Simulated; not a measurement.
# Timings for SrSn2N2: PBEsol and r²SCAN

The system is a crystal of composition SrSn2N2. A relaxation of cell and atoms at the r²SCAN+rVV10 level (5 atoms, 8×8×8 k mesh) needed 97 s, on 2 threads of an Arm Neoverse V1. Every run below took under five minutes.

Starting cell: 5 atoms, space group I4/mmm, edges of 6.284 Å, angles of 137°, 137° and 62.4°, 22.80 Å³ per atom. Relaxation of cell and atoms, run with an electronic-structure code. Settings: plane waves to 500 eV with PAW; an 8×8×8 k mesh; no spin polarisation. r²SCAN+rVV10 took 97 s on 2 threads of an Arm Neoverse V1. Result: relaxed volume 22.66 Å³/atom, no gap.

Starting cell: 5 atoms, space group I4/mmm, edges of 7.408 Å, angles of 147.2°, 147.2° and 47.1°, 23.82 Å³ per atom. Relaxation of cell and atoms, computed with an electronic-structure code. Settings: plane waves to 420 eV with PAW; an 8×8×8 k mesh; no spin polarisation. PBEsol took 1.8 min on 2 threads of an Arm Neoverse V1. Result: relaxed volume 22.80 Å³/atom, no gap.

The r²SCAN+rVV10 run was launched with `dft run input.yaml --threads 2 --pin off --max-ram 2211MiB --backend cpu --events-out ev --progress --plain --runs-dir out`.

Times are wall-clock times, each measured once on a shared host, where other jobs can slow it. The times of the program are those of a development build of December 2026. The results hold for the settings shown, and need not be converged.
